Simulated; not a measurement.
What LC-ωPBE and B2GP-PLYP cost for CH4BFO2

CH4BFO2 (SMILES OBOCF) has 9 atoms, and is taken here as neutral and with spin multiplicity 3, which need not be its ground state. A run at the B2GP-PLYP/6-31G level (53 basis functions) took 7.5 s, on 2 threads of an Arm Neoverse V2.

Neighbour distances include: C–F 1.37 Å, C–O 1.38 Å, B–O 1.35 to 1.37 Å, O–H 0.96 Å. Single points, run with an electronic-structure code. Settings: unrestricted. Each one ran with 2 threads of an Arm Neoverse V2.

Method     Basis                   Energy (hartree)  Wall time  Notes
LC-ωPBE    cc-pVDZ (90 functions)  −315.26796        9.5 s
B2GP-PLYP  6-31G (53 functions)    −314.85695        7.5 s      5 frozen orbitals; also forces

No cost ratio is given, since the runs differ in settings.

The B2GP-PLYP/6-31G run was launched with:
    dft run in.yaml --threads 2 --pin off --events-out ev --progress --plain --max-ram 4352MiB

Each time is the wall time of a single run on a shared host, where other jobs can slow it. The times of the program are those of a development build of December 2026. Unless noted, its times include a search for a lower state from other starts. The results hold for the settings shown, and need not be converged.
